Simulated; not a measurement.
# Timings for Cd3TeSe2: PBE, r²SCAN and more

The system is a crystal of composition Cd3TeSe2. A run at the r²SCAN level (6 atoms, 12×12×4 k mesh) finished in 49 s, on 4 threads of an Arm Neoverse V2, building on an earlier run. Every run below took under ten minutes.

Cell: 6 atoms, space group P3m1, edges of 4.482, 4.482 and 10.980 Å, angles of 90°, 90° and 120°, 31.83 Å³ per atom. Single points, computed with an electronic-structure code. Settings: no spin polarisation.

| Method | Basis | k mesh | Gap (eV) | Pressure (GPa) | Largest force (eV/Å) | Wall time | Hardware | Notes |
| --- | --- | --- | --- | --- | --- | --- | --- | --- |
| PBE | PAW, 420 eV | 6×6×2 | 0.11 | 0.0 | 0.017 | 4.1 s | 4 threads, Arm Neoverse V2 | also forces and stress |
| PBEsol | PAW, 420 eV | 12×12×4 | none | −2.4 | 0.039 | 5.2 min | 1 thread, AMD EPYC 7R43 (Zen 3) | also forces, stress, bands on a path, DOS, Bader charges, populations and fields on a grid |
| r²SCAN | PAW, 500 eV | 12×12×4 | 0.52 | – | – | 49 s | 4 threads, Arm Neoverse V2 | started from an earlier run; also bands on a path |

No ratio to PBE is drawn for r²SCAN, since the runs differ in settings.

The r²SCAN run was launched with `dft run input.yaml --threads 4 --pin off --max-ram 8192MiB --backend cpu --events-out ev --progress --plain --runs-dir out`.

Times are wall-clock times, each measured once on a shared host, where other jobs can slow it. The program was a development build of December 2026, and later builds may differ in speed. Gaps are read on the k mesh, which can miss the band edges. Results belong to these settings; their convergence is not shown here.
